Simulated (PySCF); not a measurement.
# What KT3 and PBE0 cost for C9H12O3S

C9H12O3S (SMILES CCOS(=O)(=O)c1ccc(C)cc1) has 25 atoms, and is taken here as neutral and with spin multiplicity 1. An NMR calculation at the PBE0/pcSseg-2 level (643 basis functions) took 98 s in PySCF, on 2 threads of an Arm Neoverse N1. Every run below took under five minutes.

Neighbour distances include: S–O 1.44 to 1.62 Å, C–S 1.77 Å, C–O 1.43 Å, C–C 1.39 to 1.51 Å. NMR calculations, computed with PySCF 2.14.0 (with in-house routines). Settings: pcSseg-2 (643 functions); density fitting. Each run used 2 threads of an Arm Neoverse N1.

| Method | Mean C shielding (ppm) | Mean H shielding (ppm) | HOMO–LUMO gap (eV) | Wall time |
| --- | --- | --- | --- | --- |
| KT3 | 82.5 | 27.34 | 4.52 | 55 s |
| PBE0 | 77.5 | 27.13 | 6.36 | 98 s |

No cost ratio is given, since the runs differ in settings.

Each time is the wall time of a single run on a host shared with other jobs, which makes it rough. The results hold for the settings shown, and need not be converged.
